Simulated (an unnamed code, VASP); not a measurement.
What PBE and HSE06 cost for In4AsN3

The system is a crystal of composition In4AsN3. A run at the HSE06 level (8 atoms, 4×4×4 k mesh) needed 2.9 min in the unnamed code, on 4 threads of an Arm Neoverse V1.

Cell: 8 atoms, space group I-42m, edges of 6.383 Å, angles of 130.8°, 130.8° and 72.1°, 18.20 Å³ per atom. Single points with forces, stress and bands on a path, run with the unnamed code. Settings: no spin polarisation. Each run used 4 threads of an Arm Neoverse V1.

Method  Basis        k mesh  Gap (eV)  Pressure (GPa)  Largest force (eV/Å)  Wall time
PBE     PAW, 420 eV  8×8×8   0.01      3.3             0.029                 21 s
r²SCAN  PAW, 500 eV  8×8×8   0.02      0.0             0.002                 29 s
HSE06   PAW, 420 eV  4×4×4   0.01      −0.8            0.006                 2.9 min

No ratio to PBE is drawn for r²SCAN or HSE06, since the runs differ in settings.

Starting cell: 8 atoms, space group I-42m, edges of 6.452 Å, angles of 130.8°, 130.8° and 72.1°, 18.79 Å³ per atom. Relaxation of cell and atoms, run with VASP 6.6.1. Settings: plane waves to 660 eV with PAW (As, In_d, N); a 6×6×6 k mesh; no spin polarisation; r²SCAN. Result: relaxed volume 18.26 Å³/atom, gap 0.02 eV.

The HSE06 run was launched with:
    dft run input.yaml --threads 4 --pin off --max-ram 6451MiB --backend cpu --events-out ev --progress --plain --runs-dir out

Each time is the wall time of a single run on a shared host, where other jobs can slow it. The unnamed code was a development build of December 2026, and later builds may differ in speed. Gaps are read on the k mesh, which can miss the band edges. The results hold for the settings shown, and need not be converged.
